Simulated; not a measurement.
# The cost of calculations on Mn5CuAl9

The system is a crystal of composition Mn5CuAl9. A relaxation of cell and atoms at the r²SCAN level (15 atoms, 6×6×6 k mesh) took 17 min, on 2 threads of a virtual AMD Turin (Zen 5).

Starting cell: 15 atoms, space group R3, edges of 6.614 Å, angles of 66.6°, 15.57 Å³ per atom. Relaxation of cell and atoms, computed with an electronic-structure code. Further output: populations and fields on a grid. Settings: plane waves to 500 eV with PAW; a 6×6×6 k mesh; spin-polarised. r²SCAN took 17 min on 2 threads of a virtual AMD Turin (Zen 5). Result: relaxed volume 15.56 Å³/atom, no gap, net moment 14.77 μB.

Starting cell: 15 atoms, space group R3, edges of 6.446 Å, angles of 67°, 14.52 Å³ per atom. Relaxation of cell and atoms, run with an electronic-structure code. Further output: populations. Settings: plane waves to 420 eV with PAW; a 6×6×6 k mesh; spin-polarised. PBEsol took 14 min on 2 threads of an Arm Neoverse V1. Result: relaxed volume 14.75 Å³/atom, no gap, net moment 11.14 μB.

The r²SCAN run was launched with `dft run input.yaml --threads 2 --pin off --max-ram 5120MiB --backend cpu --events-out ev --progress --plain --runs-dir out`.

Times are wall-clock times, each measured once on a host shared with other jobs, which makes it rough. The program was a development build of December 2026, and later builds may differ in speed. With spin, its times can include a search for a lower state. Some runs may not have reached the lowest state. The results hold for the settings shown, and need not be converged.
